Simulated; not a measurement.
# Cu3H3 at 6 levels of theory: results, times and hardware

Cu3H3 has 6 atoms, and is taken here as neutral and with spin multiplicity 1. A run at the CCSD(T)/def2-TZVP level (153 basis functions) took 9.0 s, on 4 threads of an Intel Xeon 6975P-C (Granite Rapids), building on an earlier run.

Neighbour distances: Cu–Cu 2.32 to 2.33 Å, Cu–H 1.52 to 1.66 Å. Single points, computed with an electronic-structure code. Settings: def2-TZVP (153 functions); no search from other starts; started from an earlier run. Each one ran with 4 threads of an Intel Xeon 6975P-C (Granite Rapids).
- PBE-D4 (also forces): 1.2 s; energy −4922.65214 hartree, HOMO–LUMO gap 1.11 eV, dipole 6.83 D
- B97M-V: 2.9 s; energy −4922.35982 hartree, HOMO–LUMO gap 1.12 eV
- r²SCAN-D4: 1.8 s; energy −4923.33683 hartree, HOMO–LUMO gap 1.28 eV
- HSE06-D4: 1.6 s; energy −4922.61536 hartree, HOMO–LUMO gap 1.74 eV
- PBE0-D4: 1.9 s; energy −4922.62492 hartree, HOMO–LUMO gap 2.46 eV
- CCSD(T) (27 frozen orbitals): 9.0 s; energy −4919.73630 hartree, correlation energy −1.25574 hartree

No ratio to PBE-D4 is drawn for the higher levels, since the runs differ in settings.

The CCSD(T) run was launched with `dft run in.yaml --threads 4 --pin off --events-out ev --progress --plain --max-ram 3916MiB`.

Times are wall-clock times, each measured once on a host shared with other jobs, which makes it rough. The program was a development build of December 2026, and later builds may differ in speed. The results hold for the settings shown, and need not be converged.
